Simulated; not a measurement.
# What PBE and BHLYP cost for GeH4OCl2

GeH4OCl2 has 8 atoms, and is taken here as neutral and with spin multiplicity 1. A geometry optimisation at the BHLYP/def2-SVP level (102 basis functions) took 52 s, on 2 threads of an Arm Neoverse V1. Every run below took under a minute.

Neighbour distances at the start include: Ge–Cl 2.16 Å, Ge–O 1.77 Å, Ge–H 1.51 to 1.53 Å, Cl–H 1.33 Å. No bond of normal length joins GeH3OCl and HCl, which come within 2.20 Å. Geometry optimisation, run with an electronic-structure code. Settings: def2-SVP (102 functions). BHLYP took 52 s on 2 threads of an Arm Neoverse V1. Result: energy −3074.42694 hartree, dipole 3.49 D.

Neighbour distances at the start include: Ge–Cl 2.19 Å, Ge–O 1.79 Å, Ge–H 1.53 to 1.54 Å, Cl–H 1.34 Å. No bond of normal length joins GeH3OCl and HCl, which come within 2.21 Å. Geometry optimisation, run with an electronic-structure code. Settings: def2-mTZVP (116 functions). PBE took 20 s on 4 threads of an Intel Xeon Platinum 8259CL (Cascade Lake). Result: energy −3074.36433 hartree, dipole 2.65 D.

The BHLYP/def2-SVP run was launched with `dft run input.yaml --threads 2 --pin off --max-ram 3072MiB --backend cpu --events-out ev --progress --plain --runs-dir out`.

Each time is the wall time of a single run on a host shared with other jobs, which makes it rough. The times of the program are those of a development build of December 2026. Unless noted, its times include a search for a lower state from other starts. The results hold for the settings shown, and need not be converged.
